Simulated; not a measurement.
How long does CCSD(T) take for C2H2Ga?

C2H2Ga (SMILES C#[C][GaH]) has 5 atoms, and is taken here as neutral and with spin multiplicity 2. A run at the CCSD(T)/def2-TZVPP level (138 basis functions) needed 82 s, on 2 threads of an Arm Neoverse V1. Every run below took under five minutes.

Neighbour distances: Ga–C 1.93 Å, C–C 1.21 Å, Ga–H 1.59 Å, C–H 1.07 Å. Single points, run with an electronic-structure code. Settings: def2-TZVPP (138 functions); unrestricted. Hardware for each run: 2 threads of an Arm Neoverse V1.

Method     Energy (hartree)  Correlation energy (hartree)  Wall time  Notes
PBE-D4     −2001.78656       –                             2.6 s
r²SCAN-D4  −2002.12162       –                             7.0 s
B3LYP-D4   −2002.24068       –                             3.5 s
PBE0-D4    −2001.82878       –                             3.5 s
ωB97M-V    −2002.04401       –                             12 s
CCSD(T)    −2000.61926       −0.53613                      82 s       11 frozen orbitals

No ratio to PBE-D4 is drawn for the higher levels, because of different settings or searches for a lower state.

The CCSD(T) run was launched with:
    dft run in.yaml --threads 2 --pin off --events-out ev --progress --plain --max-ram 4352MiB

Times are wall-clock times, each measured once on a host shared with other jobs, which makes it rough. The program was a development build of December 2026, and later builds may differ in speed. Unless noted, its times include a search for a lower state from other starts. Results belong to these settings; their convergence is not shown here.
